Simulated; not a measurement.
# C4H9NOS at 2 levels of theory: results, times and hardware

C4H9NOS (SMILES NC1CCS(=O)C1) has 16 atoms, and is taken here as neutral and with spin multiplicity 1. A run at the r²SCAN-D4/def2-SVP level (147 basis functions) took 2.3 s, on 4 threads of an Arm Neoverse V1.

Neighbour distances include: S–O 1.46 Å, C–S 1.85 to 1.87 Å, C–N 1.45 Å, C–C 1.51 to 1.53 Å. Single points, run with an electronic-structure code. Each run used 4 threads of an Arm Neoverse V1.
- r²SCAN-D4 (def2-SVP, 147 functions; no search from other starts): 2.3 s; energy −685.42834 hartree
- HF (STO-3G, 48 functions): 0.22 s; energy −675.46736 hartree

No ratio is drawn from the two times, since the runs differ in settings.

The r²SCAN-D4/def2-SVP run was launched with `dft run input.yaml --threads 4 --pin off --max-ram 7830MiB --events-out events.jsonl --progress --plain --runs-dir runs`.

Each time is the wall time of a single run on a shared host, where other jobs can slow it. The times of the program are those of a development build of December 2026. Unless noted, its times include a search for a lower state from other starts. The results hold for the settings shown, and need not be converged.
